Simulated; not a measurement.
The cost of calculations on LuH2O2Cl

The system is a crystal of composition LuH2O2Cl. A run at the HSE06 level (12 atoms, 4×4×2 k mesh) took 47 s, on one NVIDIA H100 GPU and 2 threads of an AMD EPYC 7R13 (Zen 3). Every run below took under a minute.

Cell: 12 atoms, space group P2_1/m, edges of 6.131, 3.492 and 6.518 Å, angles of 90°, 104.9° and 90°, 11.24 Å³ per atom. Single points with forces, stress and bands on a path, run with an electronic-structure code. Settings: no spin polarisation. Hardware for each run: one NVIDIA H100 GPU and 2 threads of an AMD EPYC 7R13 (Zen 3).

Method  Basis        k mesh  Gap (eV)  Pressure (GPa)  Largest force (eV/Å)  Wall time  Notes
PBE     PAW, 420 eV  4×8×4   4.82      4.6             0.375                 7.8 s
r²SCAN  PAW, 500 eV  4×8×4   5.36      1.2             0.068                 5.1 s
HSE06   PAW, 420 eV  4×4×2   6.38      2.1             0.244                 47 s
PBE0    PAW, 420 eV  4×4×2   7.13      2.0             0.245                 40 s       also fields on a grid

No ratio to PBE is drawn for r²SCAN, HSE06 or PBE0, since the runs differ in settings.

Starting cell: 12 atoms, space group P2_1/m, edges of 6.184, 3.513 and 6.551 Å, angles of 90°, 104.9° and 90°, 11.46 Å³ per atom. Relaxations of cell and atoms, computed with an electronic-structure code. Settings: no spin polarisation.

Method      Basis                         k mesh  Relaxed volume (Å³/atom)  Gap (eV)  Wall time  Hardware                                            Notes
PBE-D3(BJ)  PAW, 420 eV                   4×6×4   11.41                     4.80      25 s       1 × NVIDIA H100 + 2 threads, AMD EPYC 7R13 (Zen 3)  also fields on a grid
r²SCAN      PAW (an earlier set), 500 eV  2×2×2   11.48                     5.36      23 s       4 threads, Intel Xeon Platinum 8375C (Ice Lake)

No cost ratio is given, since the runs differ in hardware and settings.

The r²SCAN (relaxation) run was launched with:
    dft run input.yaml --threads 4 --pin off --max-ram 10240MiB --backend cpu --events-out ev --progress --plain --runs-dir out

Times are wall-clock times, each measured once on a host shared with other jobs, which makes it rough. Other jobs may have used the GPU too. The program was a development build of December 2026, and later builds may differ in speed. Gaps are read on the k mesh, which can miss the band edges. The 2×2×2 mesh is coarse, and a denser one would cost more. The results hold for the settings shown, and need not be converged.
